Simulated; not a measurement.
# WB7: results and run times by method

WB7 has 8 atoms, and is taken here with a charge of +1 and with spin multiplicity 3, which need not be its ground state. A run at the PBE0-D4/def2-TZVP level (257 basis functions) finished in 12 s, on 4 threads of an Arm Neoverse V1. Every run below took under a minute.

Neighbour distances: W–B 1.98 to 2.37 Å, B–B 1.54 to 1.89 Å. Single points, computed with an electronic-structure code. Settings: def2-TZVP (257 functions); unrestricted; no search from other starts; core potential. Each one ran with 4 threads of an Arm Neoverse V1.

| Method | Energy (hartree) | Wall time | Notes |
| --- | --- | --- | --- |
| PBE-D4 | −240.37981 | 6.5 s | started from an earlier run |
| r²SCAN-D4 | −240.52113 | 14 s | started from an earlier run |
| PBE0-D4 | −240.33919 | 12 s |  |

No ratio to PBE-D4 is drawn for r²SCAN-D4 or PBE0-D4, because of different settings or a start from an earlier run. ⟨S²⟩ of the unrestricted determinant reaches 2.37, against 2.00 for a pure spin state.

The PBE0-D4 run was launched with `dft run in.yaml --threads 4 --pin off --events-out ev --progress --plain --max-ram 4787MiB`.

Each time is the wall time of a single run on a shared host, where other jobs can slow it. The times of the program are those of a development build of December 2026. The results hold for the settings shown, and need not be converged.
